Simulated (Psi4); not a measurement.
# Timings for C2H2F2: HF, CCSD and more

C2H2F2 has 6 atoms, and is taken here with a charge of +2 and with spin multiplicity 1. A run at the CCSD/6-311+G** level (100 basis functions) took 26 s in Psi4, on 1 thread of an Intel Xeon 6975P-C (Granite Rapids). Every run below took under a minute.

Neighbour distances: C–F 1.28 Å, C–C 1.39 Å, C–H 1.09 Å. Single points, run with Psi4 1.11.

| Method | Basis | Energy (hartree) | Correlation energy (hartree) | HOMO–LUMO gap (eV) | Wall time | Hardware | Notes |
| --- | --- | --- | --- | --- | --- | --- | --- |
| HF | 3-21G (40 functions) | −273.19436 | – | 14.88 | 2.2 s | 1 thread, Intel Xeon Platinum 8488C (Sapphire Rapids) |  |
| B3LYP | 6-31G* (64 functions) | −275.98801 | – | 4.86 | 15 s | 1 thread, Intel Xeon Platinum 8488C (Sapphire Rapids) | Cartesian functions; also forces |
| HSE06 | 6-311+G** (100 functions) | −275.80381 | – | 4.65 | 38 s | 1 thread, Intel Xeon Platinum 8488C (Sapphire Rapids) |  |
| CCSD | 6-311+G** (100 functions) | −275.45222 | −0.65795 | – | 26 s | 1 thread, Intel Xeon 6975P-C (Granite Rapids) | 4 frozen orbitals |

No ratio to HF/3-21G is drawn for B3LYP/6-31G*, HSE06/6-311+G** or CCSD/6-311+G**, since the runs differ in hardware or settings.

The CCSD/6-311+G** run was launched with `psi4 -n 1 input.in input.out`.

Times are wall-clock times, each measured once on a host shared with other jobs, which makes it rough. Results belong to these settings; their convergence is not shown here.
